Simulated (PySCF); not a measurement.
# The cost of calculations on C8H6FN

C8H6FN (SMILES C#CC(=CC#N)CC(=C)F) has 16 atoms, and is taken here as neutral and with spin multiplicity 1. A TDDFT calculation at the PBE0/def2-SVPD level (251 basis functions) finished in 74 s in PySCF, on 1 thread of an Intel Xeon Platinum 8259CL (Cascade Lake). Every run below took under five minutes.

Neighbour distances: C–F 1.35 Å, C–N 1.15 Å, C–C 1.20 to 1.51 Å, C–H 1.05 to 1.09 Å. TDDFT calculations with polarisability, run with PySCF 2.14.0 (with in-house routines). Settings: density fitting. Each one ran with 1 thread of an Intel Xeon Platinum 8259CL (Cascade Lake).

| Method | Basis | Lowest singlet excitation (eV) | HOMO–LUMO gap (eV) | Wall time | Notes |
| --- | --- | --- | --- | --- | --- |
| LDA | pcseg-1 (170 functions) | 3.26 | 3.12 | 48 s | 3 singlets and 5 triplets |
| PW91 | 6-31G* (152 functions) | 3.30 | 3.16 | 27 s | 1 singlet and 2 triplets; Tamm–Dancoff; continuum solvent, acetonitrile |
| PBE0 | def2-SVPD (251 functions) | 4.23 | 5.13 | 74 s | 6 singlets and 2 triplets |

No ratio to LDA/pcseg-1 is drawn for PBE0/def2-SVPD, since the runs differ in settings.

Times are wall-clock times, each measured once on a shared host, where other jobs can slow it. Results belong to these settings; their convergence is not shown here.
